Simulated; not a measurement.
# C2H5AlSi at 6 levels of theory: results, times and hardware

C2H5AlSi has 9 atoms, and is taken here as neutral and with spin multiplicity 1. A run at the CCSD(T)/def2-TZVPP level (216 basis functions) took 78 s, on 2 threads of an Intel Xeon Platinum 8259CL (Cascade Lake). Every run below took under five minutes.

Neighbour distances include: Al–Si 2.56 Å, Si–C 1.80 Å, Al–C 2.07 to 2.32 Å, C–C 1.27 Å. No bond of normal length joins C2H3AlSi and H2, which come within 2.73 Å. Single points, run with an electronic-structure code. Settings: def2-TZVPP (216 functions). Each one ran with 2 threads of an Intel Xeon Platinum 8259CL (Cascade Lake).
- PBE-D4: 3.8 s; energy −610.68864 hartree
- r²SCAN-D4: 7.0 s; energy −610.97119 hartree
- B3LYP-D4: 6.0 s; energy −611.13415 hartree
- PBE0-D4: 6.0 s; energy −610.73961 hartree, HOMO–LUMO gap 4.60 eV
- ωB97M-V: 16 s; energy −610.99037 hartree
- CCSD(T) (12 frozen orbitals): 78 s; energy −610.01259 hartree, correlation energy −0.59940 hartree

On like hardware and at like settings, r²SCAN-D4 took about 1.8 times as long as PBE-D4, ωB97M-V about 4.1 times and CCSD(T) about 20 times.

The CCSD(T) run was launched with `dft run in.yaml --threads 2 --pin off --events-out ev --progress --plain --max-ram 4352MiB`.

Times are wall-clock times, each measured once on a host shared with other jobs, which makes it rough. The program was a development build of December 2026, and later builds may differ in speed. Unless noted, its times include a search for a lower state from other starts. Results belong to these settings; their convergence is not shown here.
